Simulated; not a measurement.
# GaSiH2: results and run times by method

GaSiH2 has 4 atoms, and is taken here with a charge of +1 and with spin multiplicity 1. A run at the CCSDTQ/cc-pVDZ level (55 basis functions) needed 2.9 s, on one NVIDIA H100 GPU and 2 threads of an AMD EPYC 7R13 (Zen 3).

Neighbour distances: Ga–Si 2.53 Å, Si–H 1.50 Å. Single points, run with an electronic-structure code.

| Method | Basis | Energy (hartree) | Correlation energy (hartree) | Wall time | Hardware | Notes |
| --- | --- | --- | --- | --- | --- | --- |
| PBE | cc-pVTZ (105 functions) | −2214.81663 | – | 10 s | 1 thread, AMD EPYC 7R13 (Zen 3) | unrestricted |
| r²SCAN | cc-pVTZ (105 functions) | −2215.21326 | – | 33 s | 1 thread, AMD EPYC 7R13 (Zen 3) | unrestricted; also forces |
| HF | cc-pVTZ (105 functions) | −2213.10209 | – | 11 s | 1 thread, AMD EPYC 7R13 (Zen 3) | unrestricted |
| B3LYP | cc-pVTZ (105 functions) | −2215.33927 | – | 13 s | 1 thread, AMD EPYC 7R13 (Zen 3) | unrestricted |
| PBE0 | cc-pVTZ (105 functions) | −2214.88268 | – | 11 s | 1 thread, AMD EPYC 7R13 (Zen 3) | unrestricted; also forces |
| ωB97M-V | cc-pVTZ (105 functions) | −2215.13597 | – | 26 s | 1 thread, AMD EPYC 7R13 (Zen 3) | unrestricted; also forces |
| PBE-QIDH | cc-pVTZ (105 functions) | −2214.39396 | – | 14 s | 1 thread, AMD EPYC 7R13 (Zen 3) | 19 frozen orbitals; unrestricted |
| RPA@PBE | cc-pVTZ (105 functions) | −2213.38006 | −0.31202 | 12 s | 1 thread, AMD EPYC 7R13 (Zen 3) | 19 frozen orbitals; unrestricted |
| CCSD(T) | cc-pVTZ (105 functions) | −2213.27911 | −0.18205 | 9.0 s | 1 thread, AMD EPYC 7R13 (Zen 3) | 19 frozen orbitals; also forces |
| CCSDT(Q) | cc-pVTZ (105 functions) | −2213.28034 | −0.18328 | 3.5 s | 1 × NVIDIA H100 + 2 threads, AMD EPYC 7R13 (Zen 3) | 19 frozen orbitals |
| CCSDTQ | cc-pVDZ (55 functions) | −2213.17370 | −0.15902 | 2.9 s | 1 × NVIDIA H100 + 2 threads, AMD EPYC 7R13 (Zen 3) | 19 frozen orbitals |

No ratio to PBE/cc-pVTZ is drawn for the higher levels, because of different hardware or settings or searches for a lower state. ⟨S²⟩ of the unrestricted determinant reaches 0.57, against 0.00 for a pure spin state. CCSDT(Q)/cc-pVTZ lies 1.23 millihartree below CCSD(T)/cc-pVTZ.

The CCSDTQ/cc-pVDZ run was launched with `dft run in.yaml --threads 2 --pin off --events-out ev --progress --plain --max-ram 15360MiB --backend cuda --devices 0, --max-vram 18GiB`.

Each time is the wall time of a single run on a shared host, where other jobs can slow it. Other jobs may have used the GPU too. The times of the program are those of a development build of December 2026. Unless noted, its times include a search for a lower state from other starts. The results hold for the settings shown, and need not be converged.
